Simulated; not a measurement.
# AlSiH4OBr: results and run times by method

AlSiH4OBr has 8 atoms, and is taken here as neutral and with spin multiplicity 1. A run at the r²SCAN-D4/def2-SVP level (102 basis functions) needed 2.1 s, on 2 threads of an Arm Neoverse V1.

Neighbour distances include: Al–Br 2.33 Å, Al–Si 2.39 Å, Si–H 1.52 Å, Al–H 1.59 Å. No bond of normal length joins AlSiH2Br and H2O, which come within 2.34 Å. Single points, run with an electronic-structure code. Hardware for each run: 2 threads of an Arm Neoverse V1.

| Method | Basis | Energy (hartree) | Wall time | Notes |
| --- | --- | --- | --- | --- |
| r²SCAN-D4 | def2-SVP (102 functions) | −3183.07723 | 2.1 s | no search from other starts |
| HF | STO-3G (45 functions) | −3145.42808 | 0.20 s |  |

No ratio is drawn from the two times, since the runs differ in settings.

The r²SCAN-D4/def2-SVP run was launched with `dft run input.yaml --threads 2 --pin off --max-ram 4350MiB --events-out events.jsonl --progress --plain --runs-dir runs`.

Times are wall-clock times, each measured once on a shared host, where other jobs can slow it. The times of the program are those of a development build of December 2026. Unless noted, its times include a search for a lower state from other starts. Results belong to these settings; their convergence is not shown here.
